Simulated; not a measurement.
How long does CCSD(T) take for CH7ClOSi2?

CH7ClOSi2 (SMILES [SiH3]OC([SiH3])Cl) has 12 atoms, and is taken here as neutral and with spin multiplicity 1. A run at the CCSD(T)/def2-TZVPP level (286 basis functions) finished in 6.9 min, on 4 threads of an Arm Neoverse N1. Every run below took under ten minutes.

Neighbour distances include: C–Cl 1.82 Å, Si–O 1.66 Å, Si–C 1.90 Å, C–O 1.38 Å. Single points, run with an electronic-structure code. Each run used 4 threads of an Arm Neoverse N1.

Method     Basis                       Energy (hartree)  Correlation energy (hartree)  HOMO–LUMO gap (eV)  Dipole (D)  Wall time  Notes
LDA        def2-TZVPP (286 functions)  −1152.06515       –                             5.46                –           2.7 s
revPBE-D4  def2-TZVPP (286 functions)  −1156.60285       –                             5.65                –           4.3 s
B97M-V     def2-TZVPP (286 functions)  −1156.52860       –                             6.20                –           20 s
r²SCAN-D4  def2-TZVPP (286 functions)  −1156.67610       –                             6.20                1.38        11 s       also forces
HSE06-D4   def2-TZVPP (286 functions)  −1156.27138       –                             7.10                –           8.0 s
LC-ωPBE    def2-TZVPP (286 functions)  −1156.44465       –                             12.82               –           6.0 s
PBE0-D4    def2-TZVPP (286 functions)  −1156.29911       –                             7.88                –           7.5 s
B2PLYP     def2-TZVPP (286 functions)  −1156.36063       –                             –                   –           12 s       17 frozen orbitals
MP2        def2-QZVPP (534 functions)  −1155.22884       −0.91731                      –                   –           50 s       17 frozen orbitals
RPA@PBE    def2-TZVPP (286 functions)  −1155.66587       −1.46513                      –                   –           11 s       17 frozen orbitals
CCSD(T)    def2-TZVPP (286 functions)  −1155.22278       −0.94795                      –                   –           6.9 min    17 frozen orbitals

With matching settings and hardware, B2PLYP/def2-TZVPP took about 4.5 times as long as LDA/def2-TZVPP, RPA@PBE/def2-TZVPP about 4.1 times and CCSD(T)/def2-TZVPP about 160 times. No ratio to LDA/def2-TZVPP is drawn for r²SCAN-D4/def2-TZVPP or MP2/def2-QZVPP, since the runs differ in settings.

The CCSD(T)/def2-TZVPP run was launched with:
    dft run in.yaml --threads 4 --pin off --events-out ev --progress --plain --max-ram 10444MiB

Times are wall-clock times, each measured once on a host shared with other jobs, which makes it rough. The program was a development build of December 2026, and later builds may differ in speed. Unless noted, its times include a search for a lower state from other starts. The results hold for the settings shown, and need not be converged.
